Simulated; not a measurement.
# What PBE and CCSD(T) cost for C4H10OS

C4H10OS (SMILES C=C.CS(C)=O) has 16 atoms, and is taken here as neutral and with spin multiplicity 1. A run at the CCSD(T)/def2-TZVPPD level (409 basis functions) needed 14 s, on one NVIDIA H100 GPU and 2 threads of an AMD EPYC 7R13 (Zen 3). Every run below took under a minute.

Neighbour distances: S–O 1.48 Å, C–S 1.80 Å, C–C 1.32 Å, C–H 1.09 Å. No bond of normal length joins C2H4 and C2H6OS, which come within 2.51 Å. Single points, computed with an electronic-structure code.

| Method | Basis | Energy (hartree) | Correlation energy (hartree) | HOMO–LUMO gap (eV) | Wall time | Hardware | Notes |
| --- | --- | --- | --- | --- | --- | --- | --- |
| PBE-D4 | def2-TZVPPD (409 functions) | −631.44869 | – | – | 3.1 s | 1 × NVIDIA H100 + 2 threads, AMD EPYC 7R13 (Zen 3) |  |
| revPBE-D4 | def2-TZVPPD (409 functions) | −631.80522 | – | – | 3.4 s | 1 × NVIDIA H100 + 2 threads, AMD EPYC 7R13 (Zen 3) |  |
| B97M-V | def2-TZVPPD (409 functions) | −631.79075 | – | – | 4.1 s | 1 × NVIDIA H100 + 2 threads, AMD EPYC 7R13 (Zen 3) |  |
| r²SCAN-D4 | def2-TZVPPD (409 functions) | −631.74901 | – | – | 2.2 s | 1 × NVIDIA H100 + 2 threads, AMD EPYC 7R13 (Zen 3) |  |
| HF | STO-3G (44 functions) | −622.22137 | – | – | 0.30 s | 2 threads, AMD EPYC 7R13 (Zen 3) |  |
| B3LYP-D4 | def2-TZVPPD (409 functions) | −631.95833 | – | – | 3.0 s | 1 × NVIDIA H100 + 2 threads, AMD EPYC 7R13 (Zen 3) |  |
| HSE06-D4 | def2-TZVPPD (409 functions) | −631.47837 | – | – | 3.3 s | 1 × NVIDIA H100 + 2 threads, AMD EPYC 7R13 (Zen 3) |  |
| PBE0-D4 | def2-TZVPPD (409 functions) | −631.49976 | – | 6.86 | 2.2 s | 1 × NVIDIA H100 + 2 threads, AMD EPYC 7R13 (Zen 3) |  |
| B2PLYP | def2-TZVPPD (409 functions) | −631.58273 | – | – | 4.4 s | 1 × NVIDIA H100 + 2 threads, AMD EPYC 7R13 (Zen 3) | 10 frozen orbitals |
| MP2 | def2-QZVPPD (727 functions) | −630.94971 | −1.20000 | – | 5.0 s | 1 × NVIDIA H100 + 2 threads, AMD EPYC 7R13 (Zen 3) | 10 frozen orbitals |
| CCSD(T) | def2-TZVPPD (409 functions) | −630.96141 | −1.23406 | – | 14 s | 1 × NVIDIA H100 + 2 threads, AMD EPYC 7R13 (Zen 3) | 10 frozen orbitals |

No ratio to PBE-D4/def2-TZVPPD is drawn for the higher levels, because of different settings or a GPU on a shared host.

The CCSD(T)/def2-TZVPPD run was launched with `dft run in.yaml --threads 2 --pin off --events-out ev --progress --plain --max-ram 20480MiB --backend cuda --devices 0, --max-vram 18GiB`.

Times are wall-clock times, each measured once on a host shared with other jobs, which makes it rough. Other jobs may have used the GPU too. The times of the program are those of a development build of December 2026. Unless noted, its times include a search for a lower state from other starts. The results hold for the settings shown, and need not be converged.
